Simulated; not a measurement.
# BeCrIn2N2 at 2 levels of theory: results, times and hardware

The system is a crystal of composition BeCrIn2N2. A run at the r²SCAN level (6 atoms, 12×12×4 k mesh) took 73 s, on 1 thread of an AMD EPYC 9R45 (Zen 5). Every run below took under five minutes.

Cell: 6 atoms, space group P3m1, edges of 3.026, 3.026 and 12.241 Å, angles of 90°, 90° and 120°, 16.18 Å³ per atom. Single points with forces, stress and populations, run with an electronic-structure code. Settings: a 12×12×4 k mesh; spin-polarised. Each one ran with 1 thread of an AMD EPYC 9R45 (Zen 5).

| Method | Basis | Gap (eV) | Pressure (GPa) | Largest force (eV/Å) | Net moment (μB) | Wall time | Notes |
| --- | --- | --- | --- | --- | --- | --- | --- |
| PBE | PAW, 420 eV | none | 0.0 | 0.001 | 2.27 | 86 s | started from an earlier run; also bands on a path, DOS and Bader charges |
| r²SCAN | PAW, 500 eV | none | −1.9 | 0.248 | 2.30 | 73 s |  |

No cost ratio is given, since the runs differ in settings.

The r²SCAN run was launched with `dft run input.yaml --threads 1 --pin off --max-ram 2560MiB --backend cpu --events-out ev --progress --plain --runs-dir out`.

Each time is the wall time of a single run on a host shared with other jobs, which makes it rough. The times of the program are those of a development build of December 2026. With spin, its times can include a search for a lower state. Some runs may not have reached the lowest state. Results belong to these settings; their convergence is not shown here.
